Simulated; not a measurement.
# How long does CCSDT(Q) take for GaPHS?

GaPHS has 4 atoms, and is taken here as neutral and with spin multiplicity 4, which need not be its ground state. A run at the CCSDT(Q)/cc-pVDZ level (68 basis functions) took 2.0 min, on 1 thread of an Arm Neoverse V1. Every run below took under five minutes.

Neighbour distances: Ga–P 2.46 Å, P–S 2.08 Å, S–H 1.35 Å. Single points, computed with an electronic-structure code. Settings: cc-pVDZ (68 functions); unrestricted. Each one ran with 1 thread of an Arm Neoverse V1.

| Method | Energy (hartree) | Correlation energy (hartree) | Wall time | Notes |
| --- | --- | --- | --- | --- |
| LDA | −2659.22704 | – | 4.3 s |  |
| PBE | −2664.28035 | – | 8.5 s |  |
| r²SCAN | −2664.82986 | – | 20 s |  |
| HF | −2662.02090 | – | 7.5 s |  |
| B3LYP | −2664.97811 | – | 12 s |  |
| PBE0 | −2664.37642 | – | 6.5 s |  |
| ωB97M-V | −2664.74366 | – | 39 s |  |
| B2PLYP | −2664.20234 | – | 9.0 s | 24 frozen orbitals |
| MP2 | −2662.27917 | −0.25827 | 6.0 s | 24 frozen orbitals |
| RPA@PBE | −2662.46163 | −0.48935 | 13 s | 24 frozen orbitals |
| CCSD | −2662.33932 | −0.31842 | 40 s | 19 frozen orbitals |
| CCSD(T) | −2662.33313 | −0.31223 | 30 s | 24 frozen orbitals |
| CCSDT(Q) | −2662.33600 | −0.31510 | 2.0 min | 24 frozen orbitals |

No ratio to PBE is drawn for the higher levels, because of searches for a lower state. CCSDT(Q) lies 2.87 millihartree below CCSD(T).

The CCSDT(Q) run was launched with `dft run in.yaml --threads 1 --pin off --events-out ev --progress --plain --max-ram 2393MiB`.

Each time is the wall time of a single run on a shared host, where other jobs can slow it. The program was a development build of December 2026, and later builds may differ in speed. Unless noted, its times include a search for a lower state from other starts. The results hold for the settings shown, and need not be converged.
